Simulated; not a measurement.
# The cost of calculations on C10ClCo2O9Rh

C10ClCo2O9Rh has 23 atoms, and is taken here as neutral and with spin multiplicity 3, which need not be its ground state. A run at the PBE0/def2-SVP level (377 basis functions) finished in 2.5 min, on 8 threads of an Intel Xeon Platinum 8375C (Ice Lake). Every run below took under five minutes.

Neighbour distances include: Rh–Co 2.60 Å, Co–Co 2.49 Å, Rh–C 1.91 to 2.11 Å, Co–C 1.77 to 1.96 Å. Single point, run with an electronic-structure code. Settings: def2-SVP (377 functions); unrestricted; core potential. PBE0 took 2.5 min on 8 threads of an Intel Xeon Platinum 8375C (Ice Lake). Result: energy −4391.39087 hartree.

Another geometry was used too. Neighbour distances include: Rh–Co 2.58 Å, Co–Co 2.48 Å, Rh–C 1.91 to 2.11 Å, Co–C 1.76 to 1.96 Å. Single point, computed with an electronic-structure code. Settings: def2-SVP (377 functions); unrestricted; no search from other starts; core potential. r²SCAN-D4 took 72 s on 8 threads of an Intel Xeon Platinum 8375C (Ice Lake). Result: energy −4392.79892 hartree.

The PBE0 run was launched with `dft run input.yaml --threads 8 --pin off --max-ram 27840MiB --events-out events.jsonl --progress --plain --runs-dir runs`.

Times are wall-clock times, each measured once on a shared host, where other jobs can slow it. The times of the program are those of a development build of December 2026. Unless noted, its times include a search for a lower state from other starts. Results belong to these settings; their convergence is not shown here.
